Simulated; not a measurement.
What HF and r²SCAN cost for GaBPH2F

GaBPH2F (SMILES B=[P][GaH][F]) has 6 atoms, and is taken here as neutral and with spin multiplicity 1. A run at the r²SCAN-D4/def2-SVP level (88 basis functions) took 0.66 s, on 2 threads of an Intel Xeon 6975P-C (Granite Rapids). Every run below took under ten seconds.

Neighbour distances include: Ga–P 2.35 Å, Ga–F 1.77 Å, B–P 1.70 Å, Ga–H 1.57 Å. Single points, computed with an electronic-structure code. Each one ran with 2 threads of an Intel Xeon 6975P-C (Granite Rapids).

Method     Basis                    Energy (hartree)  HOMO–LUMO gap (eV)  Wall time  Notes
r²SCAN-D4  def2-SVP (88 functions)  −2391.57125       3.57                0.66 s     no search from other starts
HF         STO-3G (39 functions)    −2361.31713       –                   0.14 s

No cost ratio is given, since the runs differ in settings.

The r²SCAN-D4/def2-SVP run was launched with:
    dft run input.yaml --threads 2 --pin off --max-ram 4350MiB --events-out events.jsonl --progress --plain --runs-dir runs

Each time is the wall time of a single run on a shared host, where other jobs can slow it. The times of the program are those of a development build of December 2026. Unless noted, its times include a search for a lower state from other starts. The results hold for the settings shown, and need not be converged.
